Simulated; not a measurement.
The cost of calculations on C3H3Si

C3H3Si has 7 atoms, and is taken here as neutral and with spin multiplicity 2. A run at the CCSD(T)/def2-SVP level (75 basis functions) needed 9.0 s, on 1 thread of an AMD EPYC 9R45 (Zen 5).

Neighbour distances: Si–C 1.83 to 1.91 Å, C–C 1.22 Å, Si–H 1.49 to 1.50 Å, C–H 1.08 Å. Single points, computed with an electronic-structure code. Settings: def2-SVP (75 functions); unrestricted. Each one ran with 1 thread of an AMD EPYC 9R45 (Zen 5).

Method   Energy (hartree)  Correlation energy (hartree)  Wall time  Notes
PBE      −404.84290        –                             4.2 s
HF       −403.87689        –                             4.2 s
B3LYP    −405.17733        –                             6.0 s
MP2      −404.27687        −0.39998                      3.6 s      8 frozen orbitals
CCSD(T)  −404.34655        −0.46966                      9.0 s      8 frozen orbitals

No ratio to PBE is drawn for B3LYP, MP2 or CCSD(T), because of different settings or searches for a lower state. ⟨S²⟩ of the unrestricted determinant reaches 1.41, against 0.75 for a pure spin state. MP2 gives 85 % of the correlation energy of CCSD(T).

The CCSD(T) run was launched with:
    dft run run.yaml --threads 1 --pin off --max-ram 3480MiB --events-out events.jsonl --progress --plain --runs-dir runs

Each time is the wall time of a single run on a shared host, where other jobs can slow it. The program was a development build of December 2026, and later builds may differ in speed. Unless noted, its times include a search for a lower state from other starts. Results belong to these settings; their convergence is not shown here.
